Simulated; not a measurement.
# How long does r²SCAN take for CaMg?

The system is a crystal of composition CaMg. A relaxation of cell and atoms at the r²SCAN level (4 atoms, 8×12×8 k mesh) took 4.7 min, on 1 thread of an Intel Xeon Platinum 8259CL (Cascade Lake). Every run below took under five minutes.

Starting cell: 4 atoms, space group Pmma, edges of 5.663, 3.890 and 5.684 Å, angles of 90°, 31.30 Å³ per atom. Relaxations of cell and atoms, computed with an electronic-structure code. Settings: an 8×12×8 k mesh; no spin polarisation.

| Method | Basis | Relaxed volume (Å³/atom) | Gap (eV) | Wall time | Hardware | Notes |
| --- | --- | --- | --- | --- | --- | --- |
| PBE | PAW, 420 eV | 31.21 | none | 99 s | 1 thread, Arm Neoverse V2 |  |
| r²SCAN | PAW, 500 eV | 31.32 | none | 4.7 min | 1 thread, Intel Xeon Platinum 8259CL (Cascade Lake) | also fields on a grid |

No cost ratio is given, since the runs differ in hardware and settings.

The r²SCAN run was launched with `dft run input.yaml --threads 1 --pin off --max-ram 2560MiB --backend cpu --events-out ev --progress --plain --runs-dir out`.

Each time is the wall time of a single run on a shared host, where other jobs can slow it. The times of the program are those of a development build of December 2026. Results belong to these settings; their convergence is not shown here.
